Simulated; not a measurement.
# What PBE and PBE0 cost for B10

B10 has 10 atoms, and is taken here as neutral and with spin multiplicity 3, which need not be its ground state. A run at the PBE0-D4/def2-TZVP level (310 basis functions) needed 23 s, on 4 threads of an Arm Neoverse V1. Every run below took under a minute.

Neighbour distances: B–B 1.55 to 1.88 Å. Single points, run with an electronic-structure code. Settings: def2-TZVP (310 functions); unrestricted; no search from other starts. Hardware for each run: 4 threads of an Arm Neoverse V1.
- PBE-D4 (started from an earlier run): 10 s; energy −247.86639 hartree
- r²SCAN-D4 (started from an earlier run): 24 s; energy −248.08257 hartree
- PBE0-D4: 23 s; energy −247.89199 hartree

No ratio to PBE-D4 is drawn for r²SCAN-D4 or PBE0-D4, because of different settings or a start from an earlier run.

The PBE0-D4 run was launched with `dft run in.yaml --threads 4 --pin off --events-out ev --progress --plain --max-ram 6963MiB`.

Each time is the wall time of a single run on a host shared with other jobs, which makes it rough. The program was a development build of December 2026, and later builds may differ in speed. The results hold for the settings shown, and need not be converged.
